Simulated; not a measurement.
# How long does CCSD(T) take for SnH2BrF?

SnH2BrF has 5 atoms, and is taken here with a charge of +1 and with spin multiplicity 2. A run at the CCSD(T)/def2-QZVPP level (288 basis functions) took 59 s, on one NVIDIA H100 GPU and 2 threads of an AMD EPYC 7R13 (Zen 3). Every run below took under a minute.

Neighbour distances: Sn–Br 2.46 Å, Sn–F 1.91 Å, Sn–H 1.70 Å. Single points, computed with an electronic-structure code. Settings: unrestricted; core potential.

| Method | Basis | Energy (hartree) | Correlation energy (hartree) | Wall time | Hardware | Notes |
| --- | --- | --- | --- | --- | --- | --- |
| PBE-D4 | def2-TZVPP (157 functions) | −2888.73993 | – | 15 s | 2 threads, AMD EPYC 7R13 (Zen 3) |  |
| r²SCAN-D4 | def2-TZVPP (157 functions) | −2889.24311 | – | 35 s | 2 threads, AMD EPYC 7R13 (Zen 3) |  |
| B3LYP-D4 | def2-TZVPP (157 functions) | −2889.32171 | – | 11 s | 2 threads, AMD EPYC 7R13 (Zen 3) |  |
| PBE0-D4 | def2-TZVPP (157 functions) | −2888.82572 | – | 11 s | 2 threads, AMD EPYC 7R13 (Zen 3) |  |
| ωB97M-V | def2-TZVPP (157 functions) | −2888.98721 | – | 32 s | 2 threads, AMD EPYC 7R13 (Zen 3) |  |
| B2PLYP | def2-TZVPP (157 functions) | −2888.56289 | – | 22 s | 2 threads, AMD EPYC 7R13 (Zen 3) | 14 frozen orbitals |
| CCSD(T) | def2-TZVPP (157 functions) | −2886.96574 | −0.85181 | 8.5 s | 1 × NVIDIA H100 + 2 threads, AMD EPYC 7R13 (Zen 3) | 14 frozen orbitals |
| CCSD(T) | def2-QZVPP (288 functions) | −2887.53462 | −1.36258 | 59 s | 1 × NVIDIA H100 + 2 threads, AMD EPYC 7R13 (Zen 3) | 14 frozen orbitals |

No ratio to PBE-D4/def2-TZVPP is drawn for the higher levels, because of different hardware or settings or searches for a lower state.

The CCSD(T)/def2-QZVPP run was launched with `dft run in.yaml --threads 2 --pin off --events-out ev --progress --plain --max-ram 22528MiB --backend cuda --devices 0, --max-vram 18GiB`.

Each time is the wall time of a single run on a host shared with other jobs, which makes it rough. Other jobs may have used the GPU too. The program was a development build of December 2026, and later builds may differ in speed. Unless noted, its times include a search for a lower state from other starts. The results hold for the settings shown, and need not be converged.
